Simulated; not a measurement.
# The cost of calculations on C2H24Si9

C2H24Si9 has 35 atoms, and is taken here with a charge of −1 and with spin multiplicity 2. A run at the PBE0-D4/def2-SVP level (310 basis functions) needed 3.2 min, on 4 threads of an Intel Xeon at 2.5 GHz. Every run below took under five minutes.

Neighbour distances: Si–Si 2.35 Å, Si–C 1.89 Å, Si–H 1.50 Å, C–H 1.10 Å. Single points, computed with an electronic-structure code. Settings: def2-SVP (310 functions); unrestricted; no search from other starts. Hardware for each run: 4 threads of an Intel Xeon at 2.5 GHz.

| Method | Energy (hartree) | Wall time | Notes |
| --- | --- | --- | --- |
| PBE-D4 | −2693.74302 | 1.7 min | started from an earlier run |
| PBE0-D4 | −2694.03747 | 3.2 min |  |

No cost ratio is given, since the runs differ in settings. The highest filled level lies above zero in at least one run, where the extra charge is then held only by the finite basis.

The PBE0-D4 run was launched with `dft run in.yaml --threads 4 --pin off --events-out ev --progress --plain --max-ram 6963MiB`.

Times are wall-clock times, each measured once on a host shared with other jobs, which makes it rough. The times of the program are those of a development build of December 2026. The results hold for the settings shown, and need not be converged.
